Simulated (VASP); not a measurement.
Timings for Be3Se2O: PBE and r²SCAN

The system is a crystal of composition Be3Se2O. A run at the r²SCAN level (12 atoms, 6×6×4 k mesh) finished in 17 min in VASP, with 1 MPI rank on an AMD EPYC (Zen 5).

Cell: 12 atoms, space group Cmc2_1, edges of 5.829, 5.829 and 5.442 Å, angles of 90°, 90° and 59°, 13.21 Å³ per atom. Single points with forces and stress, computed with VASP 6.6.1. Settings: a 6×6×4 k mesh; no spin polarisation.

Method  Basis                    Gap (eV)  Pressure (GPa)  Largest force (eV/Å)  Wall time  Hardware                                               Notes
PBE     PAW (Be, O, Se), 520 eV  3.02      0.3             0.014                 3.0 min    1 MPI rank, Intel Xeon Platinum 8259CL (Cascade Lake)
r²SCAN  PAW (Be, O, Se), 660 eV  3.53      −0.8            0.057                 17 min     1 MPI rank, AMD EPYC (Zen 5)                           also fields on a grid

No ratio is drawn from the two times, since the runs differ in hardware and settings. The time of r²SCAN includes a first step with PBE, which took 4.1 min.

Each step of the r²SCAN run was launched with:
    mpirun -np 1 vasp_std > vasp.out

Each time is the wall time of a single run on a shared host, where other jobs can slow it. Gaps are read on the k mesh, which can miss the band edges. Results belong to these settings; their convergence is not shown here.
